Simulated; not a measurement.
# Timings for Mo24Te47F: PBE, HSE06 and more

The system is a supercell of composition Mo24Te47F with a charge of −1 per cell. A run at the HSE06 level (72 atoms, 1×1×1 shifted k mesh) took 42 s, on one NVIDIA H100 GPU and 4 threads of an AMD EPYC 7R13 (Zen 3), building on an earlier run.

Cell: 72 atoms, edges of 12.031, 12.031 and 13.773 Å, angles of 90°, 90° and 120°, 23.98 Å³ per atom. Single points with forces, run with an electronic-structure code. Settings: no spin polarisation. Hardware for each run: one NVIDIA H100 GPU and 4 threads of an AMD EPYC 7R13 (Zen 3).
- PBE (plane waves to 420 eV with PAW (an earlier set); 2×2×2 shifted mesh; started from an earlier run; also populations and analysis of states): 17 s; gap 0.33 eV, largest force 0.086 eV/Å
- r²SCAN (plane waves to 500 eV with PAW (an earlier set); 2×2×2 shifted mesh): 25 s; gap 0.38 eV, largest force 0.342 eV/Å
- HSE06 (plane waves to 420 eV with PAW (an earlier set); 1×1×1 shifted mesh; started from an earlier run; also populations and analysis of states): 42 s; gap 0.79 eV, largest force 0.625 eV/Å

No ratio to PBE is drawn for r²SCAN or HSE06, since the runs differ in settings. At one k point in this cell, the results of HSE06 may be off.

Each time is the wall time of a single run on a shared host, where other jobs can slow it. Other jobs may have used the GPU too. The program was a development build of December 2026, and later builds may differ in speed. Gaps lie between the cell's highest filled and lowest empty level on the k mesh. The results hold for the settings shown, and need not be converged.
